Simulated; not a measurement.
# The cost of calculations on C4H11ClSi2

C4H11ClSi2 (SMILES Cl[SiH2][SiH]1CCCC1) has 18 atoms, and is taken here as neutral and with spin multiplicity 1. A run at the CCSD(T)/def2-SVP level (165 basis functions) finished in 46 s, on 4 threads of an Arm Neoverse V2.

Neighbour distances include: Si–Cl 2.11 Å, Si–Si 2.35 Å, Si–C 1.91 Å, C–C 1.54 to 1.55 Å. Single points, computed with an electronic-structure code. Each run used 4 threads of an Arm Neoverse V2.
- MP2 (def2-TZVPP, 404 functions; 19 frozen orbitals): 15 s; energy −1196.51542 hartree, correlation energy −1.12258 hartree
- CCSD(T) (def2-SVP, 165 functions; 19 frozen orbitals): 46 s; energy −1195.87513 hartree, correlation energy −1.01476 hartree

No ratio is drawn from the two times, since the runs differ in settings.

Another geometry was used too. Neighbour distances include: Si–Cl 2.03 Å, Si–Si 2.32 Å, Si–C 1.91 Å, C–C 1.52 to 1.53 Å. Single point, computed with an electronic-structure code. Settings: def2-SVP (165 functions); no search from other starts. r²SCAN-D4 took 2.3 s on 4 threads of an Arm Neoverse V2. Result: energy −1197.66636 hartree.

The CCSD(T)/def2-SVP run was launched with `dft run input.yaml --threads 4 --pin off --max-ram 7830MiB --events-out events.jsonl --progress --plain --runs-dir runs`.

Times are wall-clock times, each measured once on a host shared with other jobs, which makes it rough. The times of the program are those of a development build of December 2026. Unless noted, its times include a search for a lower state from other starts. Results belong to these settings; their convergence is not shown here.
